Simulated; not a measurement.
# The cost of calculations on Si3H8O

Si3H8O has 12 atoms, and is taken here as neutral and with spin multiplicity 1. A run at the r²SCAN-D4/def2-SVP level (108 basis functions) needed 3.3 s, on 2 threads of an Intel Xeon at 2.5 GHz (Skylake/Cascade Lake). Every run below took under ten seconds.

Neighbour distances: Si–Si 2.27 Å, Si–O 1.64 Å, Si–H 1.45 to 1.50 Å, O–H 0.95 Å. No bond of normal length joins SiH4O and Si2H4, which come within 2.41 Å. Single points, computed with an electronic-structure code. Each one ran with 2 threads of an Intel Xeon at 2.5 GHz (Skylake/Cascade Lake).

| Method | Basis | Energy (hartree) | Wall time | Notes |
| --- | --- | --- | --- | --- |
| r²SCAN-D4 | def2-SVP (108 functions) | −948.00403 | 3.3 s | no search from other starts |
| HF | STO-3G (40 functions) | −935.23714 | 0.53 s |  |

No ratio is drawn from the two times, since the runs differ in settings.

The r²SCAN-D4/def2-SVP run was launched with `dft run input.yaml --threads 2 --pin off --max-ram 4350MiB --events-out events.jsonl --progress --plain --runs-dir runs`.

Times are wall-clock times, each measured once on a host shared with other jobs, which makes it rough. The program was a development build of December 2026, and later builds may differ in speed. Unless noted, its times include a search for a lower state from other starts. The results hold for the settings shown, and need not be converged.
